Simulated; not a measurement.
What PBE and CCSD(T) cost for NaLiAlBH2

NaLiAlBH2 has 6 atoms, and is taken here as neutral and with spin multiplicity 1. A run at the CCSD(T)/def2-TZVPP level (152 basis functions) needed 23 s, on 2 threads of an Arm Neoverse V1.

Neighbour distances include: Na–Al 3.30 Å, Al–B 2.06 Å, Li–Al 2.78 Å, Na–B 2.90 Å. Single points, computed with an electronic-structure code. Settings: def2-TZVPP (152 functions). Each run used 2 threads of an Arm Neoverse V1.

Method     Energy (hartree)  Correlation energy (hartree)  HOMO–LUMO gap (eV)  Wall time  Notes
PBE-D4     −437.88189        –                             –                   3.2 s
r²SCAN-D4  −438.11280        –                             –                   7.0 s
B3LYP-D4   −438.26084        –                             –                   3.4 s
PBE0-D4    −437.92791        –                             1.77                2.9 s
ωB97M-V    −438.14046        –                             –                   25 s
CCSD(T)    −437.42519        −0.44877                      –                   23 s       7 frozen orbitals

On like hardware and at like settings, r²SCAN-D4 took about 2.2 times as long as PBE-D4, ωB97M-V about 7.8 times and CCSD(T) about 7.0 times.

The CCSD(T) run was launched with:
    dft run in.yaml --threads 2 --pin off --events-out ev --progress --plain --max-ram 4352MiB

Times are wall-clock times, each measured once on a host shared with other jobs, which makes it rough. The program was a development build of December 2026, and later builds may differ in speed. Unless noted, its times include a search for a lower state from other starts. Results belong to these settings; their convergence is not shown here.
